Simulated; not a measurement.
# Timings for RhNi: PBE and r²SCAN

The system is a crystal of composition RhNi. A run at the r²SCAN level (4 atoms, 6×6×6 k mesh) needed 39 s, on 1 thread of an Arm Neoverse V2. Every run below took under five minutes.

Cell: 4 atoms, space group Fd-3m, edges of 4.164 Å, angles of 60°, 12.76 Å³ per atom. Single points with forces, stress and populations, run with an electronic-structure code. Settings: a 6×6×6 k mesh; spin-polarised.

| Method | Basis | Gap (eV) | Pressure (GPa) | Net moment (μB) | Wall time | Hardware |
| --- | --- | --- | --- | --- | --- | --- |
| PBE | PAW, 420 eV | none | 1.3 | 0.38 | 11 s | 1 thread, Arm Neoverse V1 |
| r²SCAN | PAW, 500 eV | none | 0.3 | 4.06 | 39 s | 1 thread, Arm Neoverse V2 |

No ratio is drawn from the two times, since the runs differ in hardware and settings.

The starting cell is the same as above. Relaxation of cell and atoms, run with an electronic-structure code. Further output: populations. Settings: plane waves to 500 eV with PAW; a 14×14×14 k mesh; spin-polarised. r²SCAN took 4.6 min on 1 thread of an Arm Neoverse V2. Result: relaxed volume 12.77 Å³/atom, no gap, net moment 4.10 μB.

The r²SCAN (single point) run was launched with `dft run input.yaml --threads 1 --pin off --max-ram 3072MiB --backend cpu --events-out ev --progress --plain --runs-dir out`.

Times are wall-clock times, each measured once on a shared host, where other jobs can slow it. The times of the program are those of a development build of December 2026. With spin, its times can include a search for a lower state. Some runs may not have reached the lowest state. Results belong to these settings; their convergence is not shown here.
